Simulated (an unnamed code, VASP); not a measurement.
# What PBE cost for YIr2

The system is a crystal of composition YIr2.

Starting cell: 6 atoms, space group Fd-3m, edges of 5.320 Å, angles of 60°, 17.75 Å³ per atom. Relaxations of cell and atoms, computed with the unnamed code. Settings: no spin polarisation.

| Method | Basis | k mesh | Relaxed volume (Å³/atom) | Gap (eV) | Wall time | Hardware | Notes |
| --- | --- | --- | --- | --- | --- | --- | --- |
| PBE | PAW, 420 eV | 4×4×4 | 18.19 | none | 5.7 s | 1 thread, Intel Xeon 6975P-C (Granite Rapids) |  |
| PBEsol | PAW, 420 eV | 8×8×8 | 17.53 | none | 49 s | 1 thread, Arm Neoverse V1 | also fields on a grid |
| r²SCAN | PAW, 500 eV | 8×8×8 | 17.86 | none | 2.6 min | 1 thread, Arm Neoverse N1 | also fields on a grid |

No ratio to PBE is drawn for r²SCAN, since the runs differ in hardware and settings.

Another cell: 6 atoms, space group Fd-3m, edges of 5.338 Å, angles of 60°, 17.92 Å³ per atom. Single point, run with VASP 6.6.1. Settings: plane waves to 400 eV with PAW (Ir, Y_sv); a 3×3×3 k mesh; no spin polarisation. HSE06 result: no gap, pressure −1.9 GPa.

Each step of the HSE06 run was launched with `mpirun -np 1 vasp_std > vasp.out`.

Each time is the wall time of a single run on a shared host, where other jobs can slow it. The times of the unnamed code are those of a development build of December 2026. The 3×3×3 mesh is coarse. Results belong to these settings; their convergence is not shown here.
